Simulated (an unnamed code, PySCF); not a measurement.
# C4H4BBrF2: results and run times by method

C4H4BBrF2 (SMILES FB(Br)C1C=C(F)C1) has 12 atoms, and is taken here as neutral and with spin multiplicity 1.

Neighbour distances include: B–Br 1.88 Å, C–F 1.33 Å, B–F 1.31 Å, C–C 1.33 to 1.57 Å. Single points, run with the unnamed code. Each run used 4 threads of an Arm Neoverse V2.

| Method | Basis | Energy (hartree) | Wall time | Notes |
| --- | --- | --- | --- | --- |
| r²SCAN-D4 | def2-SVP (150 functions) | −2952.76994 | 2.3 s | no search from other starts |
| HF | STO-3G (57 functions) | −2917.12124 | 0.26 s |  |

No cost ratio is given, since the runs differ in settings.

Another geometry was used too. Neighbour distances include: B–Br 1.87 Å, C–F 1.33 Å, B–F 1.32 Å, C–C 1.33 to 1.56 Å. NMR calculation with field gradients, run with PySCF 2.14.0 (with in-house routines). Settings: pcSseg-1 (180 functions); density fitting; PBE0. Result: mean C shielding 100.6 ppm, mean H shielding 28.38 ppm, HOMO–LUMO gap 6.43 eV.

The r²SCAN-D4/def2-SVP run was launched with `dft run input.yaml --threads 4 --pin off --max-ram 7830MiB --events-out events.jsonl --progress --plain --runs-dir runs`.

Each time is the wall time of a single run on a shared host, where other jobs can slow it. The unnamed code was a development build of December 2026, and later builds may differ in speed. Unless noted, its times include a search for a lower state from other starts. Results belong to these settings; their convergence is not shown here.
